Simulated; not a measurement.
# SiNH5F2: results and run times by method

SiNH5F2 has 9 atoms, and is taken here as neutral and with spin multiplicity 1. A geometry optimisation at the B3LYP/def2-SVP level (85 basis functions) needed 28 s, on 2 threads of an Arm Neoverse V1.

Neighbour distances at the start include: Si–F 1.63 Å, Si–N 1.78 Å, Si–H 1.48 to 1.49 Å, F–H 0.93 Å. No bond of normal length joins SiNH4F and HF, which come within 2.11 Å. Geometry optimisation, run with an electronic-structure code. Settings: def2-SVP (85 functions). B3LYP took 28 s on 2 threads of an Arm Neoverse V1. Result: energy −546.75548 hartree, dipole 2.73 D.

Neighbour distances at the start include: Si–F 1.63 Å, Si–N 1.79 Å, Si–H 1.49 to 1.50 Å, F–H 0.94 Å. No bond of normal length joins SiNH4F and HF, which come within 2.12 Å. Geometry optimisation, run with an electronic-structure code. Settings: 6-31G* (74 functions). PBE-D4 took 25 s on 1 thread of an Intel Xeon 6975P-C (Granite Rapids). Result: energy −546.57416 hartree, dipole 2.99 D.

The B3LYP/def2-SVP run was launched with `dft run input.yaml --threads 2 --pin off --max-ram 3072MiB --backend cpu --events-out ev --progress --plain --runs-dir out`.

Each time is the wall time of a single run on a shared host, where other jobs can slow it. The program was a development build of December 2026, and later builds may differ in speed. Unless noted, its times include a search for a lower state from other starts. The results hold for the settings shown, and need not be converged.
